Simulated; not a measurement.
# Timings for C2H7AlOSi: PBE, CCSD(T) and more

C2H7AlOSi has 12 atoms, and is taken here as neutral and with spin multiplicity 1. A run at the CCSD(T)/def2-TZVPP level (275 basis functions) needed 3.2 min, on 4 threads of an Arm Neoverse V1. Every run below took under five minutes.

Neighbour distances include: Al–Si 2.45 Å, Al–O 1.97 Å, Al–C 1.95 Å, C–O 1.25 Å. Single points, run with an electronic-structure code. Hardware for each run: 4 threads of an Arm Neoverse V1.

| Method | Basis | Energy (hartree) | Correlation energy (hartree) | HOMO–LUMO gap (eV) | Dipole (D) | Wall time | Notes |
| --- | --- | --- | --- | --- | --- | --- | --- |
| PBE-D4 | def2-TZVPP (275 functions) | −687.15444 | – | 2.69 | 1.80 | 3.0 s | also forces |
| r²SCAN-D4 | def2-TZVPP (275 functions) | −687.48712 | – | 3.17 | 1.84 | 6.0 s | also forces |
| PBE0-D4 | def2-TZVPP (275 functions) | −687.21498 | – | 5.17 | – | 3.7 s |  |
| ωB97M-V | def2-TZVPP (275 functions) | −687.51760 | – | 9.55 | 1.90 | 15 s | also forces |
| ωB97X-V | def2-TZVPP (275 functions) | −687.49315 | – | 9.89 | – | 9.5 s |  |
| B2PLYP | def2-TZVPP (275 functions) | −687.26335 | – | – | – | 7.0 s | 13 frozen orbitals |
| MP2 | def2-QZVPP (521 functions) | −686.42924 | −0.81998 | – | – | 35 s | 13 frozen orbitals |
| CCSD(T) | def2-TZVPP (275 functions) | −686.43835 | −0.85231 | – | – | 3.2 min | 13 frozen orbitals |

At the same numerical settings on the same kind of machine, r²SCAN-D4/def2-TZVPP took about 2.0 times as long as PBE-D4/def2-TZVPP, and ωB97M-V/def2-TZVPP about 4.8 times. No ratio to PBE-D4/def2-TZVPP is drawn for the other higher levels, since the runs differ in settings.

The CCSD(T)/def2-TZVPP run was launched with `dft run in.yaml --threads 4 --pin off --events-out ev --progress --plain --max-ram 10444MiB`.

Times are wall-clock times, each measured once on a host shared with other jobs, which makes it rough. The program was a development build of December 2026, and later builds may differ in speed. Unless noted, its times include a search for a lower state from other starts. Results belong to these settings; their convergence is not shown here.
